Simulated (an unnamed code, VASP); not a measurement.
# Ni8Al14As6: results and run times by method

The system is an interface cell of composition Ni8Al14As6. A relaxation of the atoms at the r²SCAN+rVV10 level (28 atoms, 10×8×1 k mesh) took 67 s in the unnamed code, on one NVIDIA H100 GPU and 2 threads of an AMD EPYC 7R13 (Zen 3).

Starting cell: 28 atoms, edges of 4.004, 5.663 and 30.523 Å, angles of 90°. Relaxation of the atoms, run with the unnamed code. Settings: plane waves to 500 eV with PAW (an earlier set); a 10×8×1 k mesh; no spin polarisation. r²SCAN+rVV10 took 67 s on one NVIDIA H100 GPU and 2 threads of an AMD EPYC 7R13 (Zen 3). Result: no gap.

Another structure of this composition: 28 atoms, edges of 4.050, 5.728 and 30.264 Å, angles of 90°. Single point with forces and stress, computed with VASP 6.6.1. Settings: plane waves to 520 eV with PAW (Al, As, Ni); an 8×6×1 k mesh; no spin polarisation; PBE. Result: no gap, largest force 0.027 eV/Å.

Times are wall-clock times, each measured once on a shared host, where other jobs can slow it. Other jobs may have used the GPU too. The unnamed code was a development build of December 2026, and later builds may differ in speed. Results belong to these settings; their convergence is not shown here.
